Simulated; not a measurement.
# How long does HSE06 take for MnIn31O48?

The system is a supercell of composition MnIn31O48 with a charge of +3 per cell. A run at the HSE06 level (80 atoms, 1×1×1 shifted k mesh) took 90 s, on one NVIDIA GB200 GPU and 8 threads of an Arm Neoverse V2. Every run below took under five minutes.

Cell: 80 atoms, edges of 10.161 Å, angles of 90°, 13.12 Å³ per atom. Single point with forces, populations and analysis of states, run with an electronic-structure code. Settings: plane waves to 420 eV with PAW; a 1×1×1 shifted k mesh; spin-polarised; symmetry off. HSE06 took 90 s on one NVIDIA GB200 GPU and 8 threads of an Arm Neoverse V2. Result: gap 0.85 eV, largest force 0.891 eV/Å, net moment 1.00 μB.

The forces show that the atoms are well away from equilibrium.

Starting cell: 80 atoms, edges of 10.161 Å, angles of 90°, 13.12 Å³ per atom. Its atoms' positions may differ from those above. Relaxation of the atoms, run with an electronic-structure code. Further output: populations. Settings: plane waves to 420 eV with PAW; a 1×1×1 shifted k mesh; spin-polarised; symmetry off. PBEsol took 22 s on one NVIDIA GB200 GPU and 8 threads of an Arm Neoverse V2. Result: gap 0.44 eV, net moment 1.00 μB.

The HSE06 run was launched with `dft run in.yaml --threads 8 --pin off --max-ram 118750MiB --runs-dir r --events-out ev --progress --plain --backend cuda --devices 0, --max-vram 170GiB`.

Each time is the wall time of a single run on a host shared with other jobs, which makes it rough. Other jobs may have used the GPU too. The program was a development build of December 2026, and later builds may differ in speed. With spin, its times can include a search for a lower state. Gaps lie between the cell's highest filled and lowest empty level on the k mesh. Results belong to these settings; their convergence is not shown here.
